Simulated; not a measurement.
# Timings for GeSiSb: r²SCAN, CCSD(T) and more

GeSiSb (SMILES [Ge]=[Si]=[Sb]) has 3 atoms, and is taken here as neutral and with spin multiplicity 2. A run at the CCSD(T)/def2-SVP level (76 basis functions) finished in 22 s, on 1 thread of an Intel Xeon 6975P-C (Granite Rapids). Every run below took under a minute.

Neighbour distances: Si–Sb 2.34 Å, Ge–Si 2.29 Å. Single points, run with an electronic-structure code. Settings: unrestricted; core potential. Each one ran with 1 thread of an Intel Xeon 6975P-C (Granite Rapids).
- PBE0 (def2-TZVPD, 153 functions; also forces): 42 s; energy −2606.32704 hartree, dipole 0.46 D
- MP2 (def2-TZVPP, 140 functions; 18 frozen orbitals): 48 s; energy −2604.13748 hartree, correlation energy −0.60590 hartree
- CCSD(T) (def2-SVP, 76 functions; 18 frozen orbitals): 22 s; energy −2603.56478 hartree, correlation energy −0.40145 hartree

No ratio to PBE0/def2-TZVPD is drawn for MP2/def2-TZVPP or CCSD(T)/def2-SVP, since the runs differ in settings. ⟨S²⟩ of the unrestricted determinant reaches 1.93, against 0.75 for a pure spin state. The T1 diagnostic reaches 0.050, so coupled cluster is less dependable here than usual.

Another geometry was used too. Neighbour distances: Si–Sb 2.38 Å, Ge–Si 2.24 Å. Single point, run with an electronic-structure code. Settings: def2-SVP (76 functions); unrestricted; no search from other starts; core potential. r²SCAN-D4 took 3.3 s on 1 thread of an Intel Xeon 6975P-C (Granite Rapids). Result: energy −2606.40371 hartree.

⟨S²⟩ of the unrestricted determinant reaches 1.14, against 0.75 for a pure spin state.

The CCSD(T)/def2-SVP run was launched with `dft run input.yaml --threads 1 --pin off --max-ram 2610MiB --events-out events.jsonl --progress --plain --runs-dir runs`.

Times are wall-clock times, each measured once on a shared host, where other jobs can slow it. The program was a development build of December 2026, and later builds may differ in speed. Unless noted, its times include a search for a lower state from other starts. Results belong to these settings; their convergence is not shown here.
